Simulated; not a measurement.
# Ga3H5: results and run times by method

Ga3H5 has 8 atoms, and is taken here as neutral and with spin multiplicity 3, which need not be its ground state. A run at the PBE0-D4/def2-TZVP level (174 basis functions) needed 11 s, on 4 threads of an Arm Neoverse V2. Every run below took under a minute.

Neighbour distances: Ga–Ga 2.33 to 2.55 Å, Ga–H 1.55 to 1.83 Å. Single points, computed with an electronic-structure code. Settings: def2-TZVP (174 functions); unrestricted; no search from other starts. Hardware for each run: 4 threads of an Arm Neoverse V2.
- PBE-D4 (started from an earlier run): 4.4 s; energy −5776.56567 hartree
- r²SCAN-D4 (started from an earlier run): 10 s; energy −5777.41649 hartree
- PBE0-D4: 11 s; energy −5776.68376 hartree

No ratio to PBE-D4 is drawn for r²SCAN-D4 or PBE0-D4, because of different settings or a start from an earlier run.

The PBE0-D4 run was launched with `dft run in.yaml --threads 4 --pin off --events-out ev --progress --plain --max-ram 3916MiB`.

Times are wall-clock times, each measured once on a host shared with other jobs, which makes it rough. The program was a development build of December 2026, and later builds may differ in speed. The results hold for the settings shown, and need not be converged.
